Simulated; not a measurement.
# The cost of calculations on C2H6Co

C2H6Co has 9 atoms, and is taken here with a charge of −1 and with spin multiplicity 1. A run at the r²SCAN50/aug-cc-pVDZ level (159 basis functions) needed 48 s, on 4 threads of an Arm Neoverse V2.

Neighbour distances: Co–C 1.98 Å, C–H 1.10 Å. Single points, run with an electronic-structure code. Settings: no search from other starts. Each run used 4 threads of an Arm Neoverse V2.

| Method | Basis | Energy (hartree) | Wall time | Notes |
| --- | --- | --- | --- | --- |
| SVWN5 | def2-SVP (89 functions) | −1458.93299 | 2.0 s | also forces |
| r²SCAN50 | aug-cc-pVDZ (159 functions) | −1462.34371 | 48 s |  |

No ratio is drawn from the two times, since the runs differ in settings.

The r²SCAN50/aug-cc-pVDZ run was launched with `dft run in.yaml --threads 4 --pin off --events-out ev --progress --plain --max-ram 3916MiB`.

Times are wall-clock times, each measured once on a host shared with other jobs, which makes it rough. The program was a development build of December 2026, and later builds may differ in speed. Results belong to these settings; their convergence is not shown here.
